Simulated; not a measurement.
# GaN3H6 at 3 levels of theory: results, times and hardware

GaN3H6 has 10 atoms, and is taken here as neutral and with spin multiplicity 3, which need not be its ground state. A run at the PBE0-D4/def2-TZVP level (177 basis functions) finished in 10 s, on 4 threads of an Arm Neoverse V2.

Neighbour distances: Ga–N 1.82 Å, N–H 1.01 Å. Single points, run with an electronic-structure code. Settings: def2-TZVP (177 functions); unrestricted; no search from other starts. Hardware for each run: 4 threads of an Arm Neoverse V2.

| Method | Energy (hartree) | Wall time | Notes |
| --- | --- | --- | --- |
| PBE-D4 | −2092.19685 | 3.1 s | started from an earlier run |
| r²SCAN-D4 | −2092.57413 | 8.5 s | started from an earlier run |
| PBE0-D4 | −2092.22436 | 10 s |  |

No ratio to PBE-D4 is drawn for r²SCAN-D4 or PBE0-D4, because of different settings or a start from an earlier run.

The PBE0-D4 run was launched with `dft run in.yaml --threads 4 --pin off --events-out ev --progress --plain --max-ram 3916MiB`.

Each time is the wall time of a single run on a host shared with other jobs, which makes it rough. The times of the program are those of a development build of December 2026. The results hold for the settings shown, and need not be converged.
